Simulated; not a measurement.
# The cost of calculations on C2H5BCl2

C2H5BCl2 has 10 atoms, and is taken here with a charge of +1 and with spin multiplicity 2. A run at the RPA@HSE06/aug-cc-pVTZ level (353 basis functions) needed 58 s, on 4 threads of an Arm Neoverse V1.

Neighbour distances include: C–Cl 1.75 to 1.90 Å, B–Cl 2.11 Å, C–C 1.50 Å, B–C 1.56 Å. Single points, computed with an electronic-structure code. Settings: unrestricted. Each one ran with 4 threads of an Arm Neoverse V1.
- B2GP-PLYP (def2-TZVPP, 247 functions; 13 frozen orbitals; also forces): 34 s; energy −1023.64825 hartree
- RPA@HSE06 (aug-cc-pVTZ, 353 functions; 13 frozen orbitals): 58 s; energy −1023.27984 hartree, correlation energy −1.31874 hartree

No ratio is drawn from the two times, since the runs differ in settings.

Another geometry was used too. Neighbour distances include: C–Cl 1.68 to 1.82 Å, B–Cl 2.03 Å, C–C 1.44 Å, B–C 1.50 Å. The geometry need not be a minimum. Single point with forces, computed with an electronic-structure code. Settings: def2-TZVPP (247 functions); unrestricted. BHLYP took 16 s on 4 threads of an Arm Neoverse V1. Result: energy −1024.04305 hartree.

The RPA@HSE06/aug-cc-pVTZ run was launched with `dft run in.yaml --threads 4 --pin off --events-out ev --progress --plain --max-ram 10444MiB`.

Each time is the wall time of a single run on a shared host, where other jobs can slow it. The times of the program are those of a development build of December 2026. Unless noted, its times include a search for a lower state from other starts. Results belong to these settings; their convergence is not shown here.
